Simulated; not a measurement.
# Timings for C2H7Al: PBE, CCSD(T) and more

C2H7Al has 10 atoms, and is taken here with a charge of −1 and with spin multiplicity 2. A run at the CCSD(T)/def2-TZVPD level (180 basis functions) needed 5.6 min, on 4 threads of an Arm Neoverse V2, building on an earlier run. Every run below took under ten minutes.

Neighbour distances: Al–C 1.96 Å, C–C 1.54 Å, Al–H 1.59 Å, C–H 1.09 to 1.10 Å. Single points, run with an electronic-structure code. Settings: def2-TZVPD (180 functions); unrestricted; no search from other starts; started from an earlier run. Each one ran with 4 threads of an Arm Neoverse V2.

| Method | Energy (hartree) | Correlation energy (hartree) | Wall time | Notes |
| --- | --- | --- | --- | --- |
| PBE-D4 | −322.60970 | – | 2.3 s |  |
| r²SCAN-D4 | −322.78395 | – | 4.2 s |  |
| PBE0-D4 | −322.64891 | – | 2.6 s |  |
| CCSD(T) | −322.22488 | −0.51070 | 5.6 min | 7 frozen orbitals |

No ratio to PBE-D4 is drawn for r²SCAN-D4, PBE0-D4 or CCSD(T), because of different settings or a start from an earlier run. The highest filled level lies above zero in at least one run, where the extra charge is then held only by the finite basis.

The CCSD(T) run was launched with `dft run in.yaml --threads 4 --pin off --events-out ev --progress --plain --max-ram 3916MiB`.

Times are wall-clock times, each measured once on a shared host, where other jobs can slow it. The times of the program are those of a development build of December 2026. The results hold for the settings shown, and need not be converged.
